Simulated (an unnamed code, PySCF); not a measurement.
# C5H7Br: results and run times by method

C5H7Br (SMILES C=C(Br)C=CC) has 13 atoms, and is taken here as neutral and with spin multiplicity 1. A run at the CCSD(T)/def2-SVP level (137 basis functions) took 49 s in the unnamed code, on 2 threads of an Arm Neoverse V1.

Neighbour distances: C–Br 1.92 Å, C–C 1.35 to 1.49 Å, C–H 1.10 to 1.11 Å. Single points, computed with the unnamed code. Each one ran with 2 threads of an Arm Neoverse V1.
- MP2 (def2-TZVPP, 301 functions; 14 frozen orbitals): 16 s; energy −2766.95925 hartree, correlation energy −1.09946 hartree
- CCSD(T) (def2-SVP, 137 functions; 14 frozen orbitals): 49 s; energy −2766.32630 hartree, correlation energy −0.99433 hartree

No cost ratio is given, since the runs differ in settings.

Another geometry was used too. Neighbour distances: C–Br 1.91 Å, C–C 1.34 to 1.49 Å, C–H 1.09 to 1.10 Å. TDDFT calculation with polarisability, run with PySCF 2.14.0 (with in-house routines). Settings: def2-SVPD (197 functions); density fitting; continuum solvent, chloroform; B3LYP (6 singlets). Result: lowest singlet excitation 4.99 eV, HOMO–LUMO gap 5.50 eV.

Another geometry was used too. Neighbour distances: C–Br 1.93 Å, C–C 1.33 to 1.49 Å, C–H 1.08 to 1.09 Å. Single point, computed with the unnamed code. Settings: def2-SVP (137 functions); no search from other starts. r²SCAN-D4 took 3.3 s on 2 threads of an Arm Neoverse V1. Result: energy −2768.27364 hartree, HOMO–LUMO gap 4.32 eV.

The CCSD(T)/def2-SVP run was launched with `dft run input.yaml --threads 2 --pin off --max-ram 5220MiB --events-out events.jsonl --progress --plain --runs-dir runs`.

Each time is the wall time of a single run on a host shared with other jobs, which makes it rough. The times of the unnamed code are those of a development build of December 2026. Unless noted, its times include a search for a lower state from other starts. Results belong to these settings; their convergence is not shown here.
